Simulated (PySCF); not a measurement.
# What ωB97X and PBE0 cost for C3H3N2

C3H3N2 (SMILES C1=CN=C[NH+]=1) has 8 atoms, and is taken here with a charge of +1 and with spin multiplicity 1. A run at the PBE0-D3(BJ)/def2-TZVP level (173 basis functions) finished in 9.3 s in PySCF, on 1 thread of an Arm Neoverse N1. Every run below took under ten seconds.

Neighbour distances: C–N 1.33 to 1.37 Å, C–C 1.32 Å, N–H 1.02 Å, C–H 1.09 Å. Single points, computed with PySCF 2.14.0 (with in-house routines). Settings: def2-TZVP (173 functions); density fitting.
- PBE0-D3(BJ): 9.3 s on 1 thread of an Arm Neoverse N1; energy −225.00432 hartree, HOMO–LUMO gap 3.94 eV
- ωB97X-D3(BJ): 4.8 s on 1 thread of an AMD EPYC 7R43 (Zen 3); energy −225.33113 hartree, HOMO–LUMO gap 8.59 eV

No cost ratio is given, since the runs differ in hardware.

Each time is the wall time of a single run on a shared host, where other jobs can slow it. Results belong to these settings; their convergence is not shown here.
